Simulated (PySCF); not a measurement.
NbNH2Cl4 at 9 levels of theory: results, times and hardware

NbNH2Cl4 has 8 atoms, and is taken here as neutral and with spin multiplicity 1. A run at the CCSD(T)/def2-SVP level (127 basis functions) needed 4.6 min in PySCF, on 2 threads of an AMD EPYC 7R43 (Zen 3). Every run below took under five minutes.

Neighbour distances: Nb–Cl 2.28 to 2.32 Å, Nb–N 1.94 Å, N–H 1.01 Å. Single points, computed with PySCF 2.14.0. Settings: density fitting; core potential. Each run used 2 threads of an AMD EPYC 7R43 (Zen 3).

Method     Basis                       Energy (hartree)  Correlation energy (hartree)  HOMO–LUMO gap (eV)  Dipole (D)  Wall time  Notes
PBE-D4     def2-TZVPP (283 functions)  −1953.32974       –                             2.76                2.25        54 s
SVWN5      def2-TZVPP (283 functions)  −1947.64795       –                             2.74                2.28        51 s
r²SCAN-D4  def2-TZVPP (283 functions)  −1953.99952       –                             3.12                2.32        92 s
B3LYP-D4   def2-TZVPP (283 functions)  −1954.19437       –                             4.37                2.28        43 s
PBE0-D4    def2-TZVPP (283 functions)  −1953.42688       –                             4.80                2.31        32 s
ωB97M-V    def2-TZVPP (283 functions)  −1953.89159       –                             9.05                2.31        2.7 min
B2PLYP     def2-TZVPP (283 functions)  −1953.45630       –                             –                   –           30 s       21 frozen orbitals
MP2        def2-TZVPP (283 functions)  −1951.76545       −1.45702                      –                   –           13 s       21 frozen orbitals
CCSD(T)    def2-SVP (127 functions)    −1950.70713       −1.11740                      –                   –           4.6 min    21 frozen orbitals

On like hardware and at like settings, ωB97M-V/def2-TZVPP took about 3.0 times as long as PBE-D4/def2-TZVPP, B2PLYP/def2-TZVPP about 0.56 times and MP2/def2-TZVPP about 0.24 times. A ratio under one can come from fewer iterations or a quieter host. No ratio to PBE-D4/def2-TZVPP is drawn for CCSD(T)/def2-SVP, since the runs differ in settings.

The CCSD(T)/def2-SVP run was launched with:
    python input.py

Each time is the wall time of a single run on a shared host, where other jobs can slow it. The results hold for the settings shown, and need not be converged.
